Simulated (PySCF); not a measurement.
YB2H8: results and run times by method

YB2H8 has 11 atoms, and is taken here with a charge of +1 and with spin multiplicity 1. A run at the TPSSh level (99 basis functions) needed 7.2 s in PySCF, on 2 threads of an Arm Neoverse V1, building on an earlier run. Every run below took under ten seconds.

Neighbour distances: Y–B 2.34 Å, Y–H 2.12 to 2.20 Å, B–H 1.20 to 1.27 Å. Single points with forces, computed with PySCF 2.14.0. Settings: Y def2-SVP with ECP28, B def2-SVP, H def2-SVP (99 functions); density fitting; started from an earlier run. Each run used 2 threads of an Arm Neoverse V1.

Method  Energy (hartree)  HOMO–LUMO gap (eV)  Wall time
PBE     −92.44226         4.08                4.9 s
TPSSh   −92.58821         5.41                7.2 s

No ratio is drawn from the two times, because of a start from an earlier run.

The TPSSh run was launched with:
    OMP_NUM_THREADS=2 python run.py

Times are wall-clock times, each measured once on a host shared with other jobs, which makes it rough. Results belong to these settings; their convergence is not shown here.
